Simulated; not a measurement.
C8H8O3Si at 12 levels of theory: results, times and hardware

C8H8O3Si has 20 atoms, and is taken here as neutral and with spin multiplicity 1. A run at the CCSD(T)/def2-TZVPP level (495 basis functions) took 66 s, on one NVIDIA H100 GPU and 4 threads of an AMD EPYC 7R13 (Zen 3). Every run below took under five minutes.

Neighbour distances include: Si–C 1.90 Å, C–O 1.19 to 1.38 Å, C–C 1.34 to 1.56 Å, Si–H 1.48 to 1.49 Å. The geometry need not be a minimum. Single points, computed with an electronic-structure code.

Method     Basis                       Energy (hartree)  Correlation energy (hartree)  HOMO–LUMO gap (eV)  Wall time  Hardware                                            Notes
LDA        def2-TZVPP (495 functions)  −819.48347        –                             –                   6.5 s      1 × NVIDIA H100 + 4 threads, AMD EPYC 7R13 (Zen 3)
PBE-D4     def2-TZVPP (495 functions)  −824.29946        –                             –                   5.5 s      1 × NVIDIA H100 + 4 threads, AMD EPYC 7R13 (Zen 3)
B97M-V     def2-TZVPP (495 functions)  −824.92793        –                             –                   13 s       1 × NVIDIA H100 + 4 threads, AMD EPYC 7R13 (Zen 3)
r²SCAN-D4  def2-TZVPP (495 functions)  −824.74587        –                             –                   9.5 s      1 × NVIDIA H100 + 4 threads, AMD EPYC 7R13 (Zen 3)
HF         STO-3G (72 functions)       −811.04056        –                             –                   0.75 s     4 threads, AMD EPYC 7R13 (Zen 3)
B3LYP-D4   def2-TZVPP (495 functions)  −825.10010        –                             –                   8.0 s      1 × NVIDIA H100 + 4 threads, AMD EPYC 7R13 (Zen 3)
PBE0-D4    def2-TZVPP (495 functions)  −824.34808        –                             6.43                9.5 s      1 × NVIDIA H100 + 4 threads, AMD EPYC 7R13 (Zen 3)
ωB97M-V    def2-TZVPP (495 functions)  −824.86337        –                             –                   17 s       1 × NVIDIA H100 + 4 threads, AMD EPYC 7R13 (Zen 3)
B2PLYP     def2-TZVPP (495 functions)  −824.50978        –                             –                   9.0 s      1 × NVIDIA H100 + 4 threads, AMD EPYC 7R13 (Zen 3)  16 frozen orbitals
MP2        def2-QZVPP (937 functions)  −823.58192        −2.21687                      –                   19 s       1 × NVIDIA H100 + 4 threads, AMD EPYC 7R13 (Zen 3)  16 frozen orbitals
RPA@PBE    def2-TZVPP (495 functions)  −824.44231        −3.24678                      –                   7.0 s      1 × NVIDIA H100 + 4 threads, AMD EPYC 7R13 (Zen 3)  16 frozen orbitals
CCSD(T)    def2-TZVPP (495 functions)  −823.54482        −2.21092                      –                   66 s       1 × NVIDIA H100 + 4 threads, AMD EPYC 7R13 (Zen 3)  16 frozen orbitals

No ratio to PBE-D4/def2-TZVPP is drawn for the higher levels, because of different settings or a GPU on a shared host.

The CCSD(T)/def2-TZVPP run was launched with:
    dft run in.yaml --threads 4 --pin off --events-out ev --progress --plain --max-ram 66560MiB --backend cuda --devices 0, --max-vram 37GiB

Times are wall-clock times, each measured once on a shared host, where other jobs can slow it. Other jobs may have used the GPU too. The times of the program are those of a development build of December 2026. Unless noted, its times include a search for a lower state from other starts. The results hold for the settings shown, and need not be converged.
